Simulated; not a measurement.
# Timings for C4H8FN: PBE and B3LYP

C4H8FN (SMILES CCC(N)=CF) has 14 atoms, and is taken here as neutral and with spin multiplicity 1. A geometry optimisation at the B3LYP-D4/def2-SVP level (124 basis functions) finished in 33 s, on 2 threads of an Arm Neoverse V1. Every run below took under a minute.

Neighbour distances at the start include: C–F 1.37 Å, C–N 1.44 Å, C–C 1.32 to 1.52 Å, N–H 0.98 to 1.03 Å. Geometry optimisations, computed with an electronic-structure code.
- PBE (STO-3G, 38 functions; no search from other starts): 30 s on 1 thread of an Intel Xeon Platinum 8259CL (Cascade Lake); energy −307.36556 hartree, dipole 1.35 D
- B3LYP-D4 (def2-SVP, 124 functions): 33 s on 2 threads of an Arm Neoverse V1; energy −311.59808 hartree, dipole 1.96 D

No ratio is drawn from the two times, since the runs differ in hardware and settings.

The B3LYP-D4/def2-SVP run was launched with `dft run input.yaml --threads 2 --pin off --max-ram 3072MiB --backend cpu --events-out ev --progress --plain --runs-dir out`.

Each time is the wall time of a single run on a host shared with other jobs, which makes it rough. The times of the program are those of a development build of December 2026. Unless noted, its times include a search for a lower state from other starts. The results hold for the settings shown, and need not be converged.
